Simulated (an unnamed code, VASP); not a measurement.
# The cost of calculations on Li2WO4

The system is a crystal of composition Li2WO4. A relaxation of cell and atoms at the r²SCAN+rVV10 level (7 atoms, 6×6×8 k mesh) needed 4.0 h in VASP, with 1 MPI rank on an Intel Xeon.

Starting cell: 7 atoms, space group C2/m, edges of 5.451, 5.451 and 2.767 Å, angles of 85.6°, 85.6° and 58.2°, 9.95 Å³ per atom. Relaxation of cell and atoms, run with VASP 6.6.1. Settings: plane waves to 830 eV with PAW (Li_sv, O, W_sv); a 6×6×8 k mesh; no spin polarisation. r²SCAN+rVV10 took 4.0 h with 1 MPI rank on an Intel Xeon. Result: relaxed volume 9.89 Å³/atom, gap 1.02 eV.

The time of r²SCAN+rVV10 includes a first relaxation with PBE, which took 63 min.

Starting cell: 7 atoms, space group C2/m, edges of 4.844, 4.844 and 3.703 Å, angles of 90.9°, 90.9° and 64.2°, 11.18 Å³ per atom. Relaxation of cell and atoms, computed with the unnamed code. Further output: fields on a grid. Settings: plane waves to 420 eV with PAW; a 6×6×6 k mesh; no spin polarisation; PBEsol. Result: relaxed volume 9.95 Å³/atom, gap 0.65 eV.

Each step of the r²SCAN+rVV10 run was launched with `mpirun -np 1 vasp_std > vasp.out`.

Times are wall-clock times, each measured once on a host shared with other jobs, which makes it rough. The unnamed code was a development build of December 2026. Gaps are read on the k mesh, which can miss the band edges. Results belong to these settings; their convergence is not shown here.
